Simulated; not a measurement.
# How long does CCSD(T) take for C4H9NSeSi?

C4H9NSeSi has 16 atoms, and is taken here with a charge of +1 and with spin multiplicity 2. A run at the CCSD(T)/def2-TZVPP level (371 basis functions) finished in 4.3 min, on one NVIDIA H100 GPU and 2 threads of an AMD EPYC 7R13 (Zen 3).

Neighbour distances include: C–Se 1.79 Å, Si–C 1.88 Å, C–N 1.33 Å, C–C 1.33 to 1.51 Å. Single points, run with an electronic-structure code. Settings: unrestricted. Hardware for each run: one NVIDIA H100 GPU and 2 threads of an AMD EPYC 7R13 (Zen 3).

| Method | Basis | Energy (hartree) | Correlation energy (hartree) | Wall time | Notes |
| --- | --- | --- | --- | --- | --- |
| PBE-D4 | def2-TZVPP (371 functions) | −2902.64535 | – | 8.0 s |  |
| r²SCAN-D4 | def2-TZVPP (371 functions) | −2903.25984 | – | 10 s |  |
| B3LYP-D4 | def2-TZVPP (371 functions) | −2903.50610 | – | 10 s |  |
| PBE0-D4 | def2-TZVPP (371 functions) | −2902.76884 | – | 10 s |  |
| ωB97M-V | def2-TZVPP (371 functions) | −2903.16374 | – | 21 s |  |
| B2PLYP | def2-TZVPP (371 functions) | −2902.72992 | – | 14 s | 19 frozen orbitals |
| MP2 | def2-QZVPP (714 functions) | −2901.39840 | −1.57514 | 42 s | 19 frozen orbitals |
| CCSD(T) | def2-TZVPP (371 functions) | −2901.08385 | −1.32620 | 4.3 min | 19 frozen orbitals |

No ratio to PBE-D4/def2-TZVPP is drawn for the higher levels, because of different settings or searches for a lower state.

The CCSD(T)/def2-TZVPP run was launched with `dft run in.yaml --threads 2 --pin off --events-out ev --progress --plain --max-ram 32768MiB --backend cuda --devices 0, --max-vram 18GiB`.

Times are wall-clock times, each measured once on a host shared with other jobs, which makes it rough. Other jobs may have used the GPU too. The times of the program are those of a development build of December 2026. Unless noted, its times include a search for a lower state from other starts. The results hold for the settings shown, and need not be converged.
